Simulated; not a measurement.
# Cd3BiP3 at 2 levels of theory: results, times and hardware

The system is a crystal of composition Cd3BiP3. A relaxation of cell and atoms at the r²SCAN+rVV10 level (7 atoms, 4×4×4 k mesh) needed 5.6 min, on 4 threads of an Arm Neoverse N1. Every run below took under ten minutes.

Starting cell: 7 atoms, space group R3m, edges of 5.656 Å, angles of 86°, 25.67 Å³ per atom. Relaxation of cell and atoms, computed with an electronic-structure code. Settings: plane waves to 500 eV with PAW; a 4×4×4 k mesh; no spin polarisation. r²SCAN+rVV10 took 5.6 min on 4 threads of an Arm Neoverse N1. Result: relaxed volume 29.92 Å³/atom, gap 0.26 eV.

Starting cell: 7 atoms, space group R3m, edges of 5.976 Å, angles of 104.4°, 27.02 Å³ per atom. Relaxation of cell and atoms, run with an electronic-structure code. Settings: plane waves to 420 eV with PAW; a 4×4×4 k mesh; no spin polarisation. PBEsol took 2.1 min on 4 threads of an Arm Neoverse N1. Result: relaxed volume 25.67 Å³/atom, no gap.

The r²SCAN+rVV10 run was launched with `dft run input.yaml --threads 4 --pin off --max-ram 4608MiB --backend cpu --events-out ev --progress --plain --runs-dir out`.

Times are wall-clock times, each measured once on a shared host, where other jobs can slow it. The program was a development build of December 2026, and later builds may differ in speed. Gaps are read on the k mesh, which can miss the band edges. The results hold for the settings shown, and need not be converged.
